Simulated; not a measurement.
# LaB6: results and run times by method

LaB6 has 7 atoms, and is taken here with a charge of +1 and with spin multiplicity 3, which need not be its ground state. A run at the MP2/def2-TZVP level (226 basis functions) took 13 s, on 4 threads of an Intel Xeon at 2.5 GHz, building on an earlier run. Every run below took under a minute.

Neighbour distances: La–B 2.40 to 2.59 Å, B–B 1.56 to 1.82 Å. Single points, computed with an electronic-structure code. Settings: def2-TZVP (226 functions); unrestricted; no search from other starts; core potential; started from an earlier run. Hardware for each run: 4 threads of an Intel Xeon at 2.5 GHz.
- PBE-D4: 8.0 s; energy −180.05736 hartree
- r²SCAN-D4: 16 s; energy −180.18716 hartree
- B3LYP-D4: 14 s; energy −180.28272 hartree
- HSE06-D4: 14 s; energy −180.04251 hartree
- PBE0-D4: 13 s; energy −180.05326 hartree
- MP2 (6 frozen orbitals): 13 s; energy −179.54825 hartree, correlation energy −0.71923 hartree

No ratio to PBE-D4 is drawn for the higher levels, because of a start from an earlier run. ⟨S²⟩ of the unrestricted determinant reaches 2.42, against 2.00 for a pure spin state.

The MP2 run was launched with `dft run in.yaml --threads 4 --pin off --events-out ev --progress --plain --max-ram 4787MiB`.

Each time is the wall time of a single run on a host shared with other jobs, which makes it rough. The program was a development build of December 2026, and later builds may differ in speed. Results belong to these settings; their convergence is not shown here.
